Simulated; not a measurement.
# The cost of calculations on C12H15Nb

C12H15Nb has 28 atoms, and is taken here with a charge of +1 and with spin multiplicity 2. A run at the PBE0-D4/def2-TZVP level (502 basis functions) needed 6.5 s, on one NVIDIA H100 GPU and 2 threads of an AMD EPYC 7R13 (Zen 3).

Neighbour distances: Nb–C 2.01 to 2.46 Å, C–C 1.42 to 1.43 Å, C–H 1.09 to 1.11 Å. Single points, run with an electronic-structure code. Settings: def2-TZVP (502 functions); unrestricted; no search from other starts; density fitting; core potential. Each run used one NVIDIA H100 GPU and 2 threads of an AMD EPYC 7R13 (Zen 3).

| Method | Energy (hartree) | Wall time | Notes |
| --- | --- | --- | --- |
| PBE-D4 | −522.64557 | 8.0 s | started from an earlier run |
| B97M-V | −523.25418 | 13 s | started from an earlier run |
| PBE0-D4 | −522.66238 | 6.5 s |  |

No ratio to PBE-D4 is drawn for B97M-V or PBE0-D4, because of different settings or a start from an earlier run.

The PBE0-D4 run was launched with `dft run in.yaml --threads 2 --pin off --events-out ev --progress --plain --max-ram 32768MiB --backend cuda --devices 0, --max-vram 18GiB`.

Times are wall-clock times, each measured once on a host shared with other jobs, which makes it rough. Other jobs may have used the GPU too. The times of the program are those of a development build of December 2026. Results belong to these settings; their convergence is not shown here.
